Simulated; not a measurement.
How long does RPA@PBE take for Ca4Se3?

Ca4Se3 has 7 atoms, and is taken here with a charge of +1 and with spin multiplicity 2. A run at the RPA@PBE/def2-SVP level (192 basis functions) took 29 s, on 4 threads of an Intel Xeon at 2.5 GHz, building on an earlier run.

Neighbour distances: Ca–Se 2.73 to 2.82 Å, Ca–Ca 3.67 to 3.86 Å. Single points, computed with an electronic-structure code. Settings: def2-SVP (192 functions); unrestricted; no search from other starts; started from an earlier run. Hardware for each run: 4 threads of an Intel Xeon at 2.5 GHz.

Method      Energy (hartree)  Correlation energy (hartree)  Wall time  Notes
PBE-D4      −9912.09558       –                             18 s
r²SCAN-D4   −9913.92478       –                             50 s
PBE0-D4     −9912.51433       –                             38 s       also forces
r²SCAN0-D4  −9913.89447       –                             55 s
r²SCANh-D4  −9913.91179       –                             52 s
B2PLYP      −9912.16868       –                             39 s       47 frozen orbitals
MP2         −9906.81939       −1.18407                      26 s       47 frozen orbitals
RPA@PBE     −9907.28466       −1.75299                      29 s       47 frozen orbitals

No ratio to PBE-D4 is drawn for the higher levels, because of different settings or a start from an earlier run.

The RPA@PBE run was launched with:
    dft run in.yaml --threads 4 --pin off --events-out ev --progress --plain --max-ram 4787MiB

Times are wall-clock times, each measured once on a host shared with other jobs, which makes it rough. The program was a development build of December 2026, and later builds may differ in speed. Results belong to these settings; their convergence is not shown here.
